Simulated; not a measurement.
# MgTa2B2H2: results and run times by method

The system is a crystal of composition MgTa2B2H2. A run at the r²SCAN level (7 atoms, 12×12×12 k mesh) took 24 s, on 1 thread of an Intel Xeon Platinum 8488C (Sapphire Rapids). Every run below took under five minutes.

Cell: 7 atoms, space group R-3m, edges of 8.715 Å, angles of 20.5°, 10.18 Å³ per atom. Single points with forces and stress, run with an electronic-structure code. Settings: a 12×12×12 k mesh; no spin polarisation. Each run used 1 thread of an Intel Xeon Platinum 8488C (Sapphire Rapids).
- PBE (plane waves to 420 eV with PAW; also bands on a path, DOS, Bader charges, populations and fields on a grid): 2.5 min; no gap, pressure 0.0 GPa, largest force 0.005 eV/Å
- r²SCAN (plane waves to 500 eV with PAW): 24 s; no gap, pressure −2.7 GPa, largest force 0.099 eV/Å

No cost ratio is given, since the runs differ in settings.

The r²SCAN run was launched with `dft run input.yaml --threads 1 --pin off --max-ram 2560MiB --backend cpu --events-out ev --progress --plain --runs-dir out`.

Each time is the wall time of a single run on a shared host, where other jobs can slow it. The times of the program are those of a development build of December 2026. The results hold for the settings shown, and need not be converged.
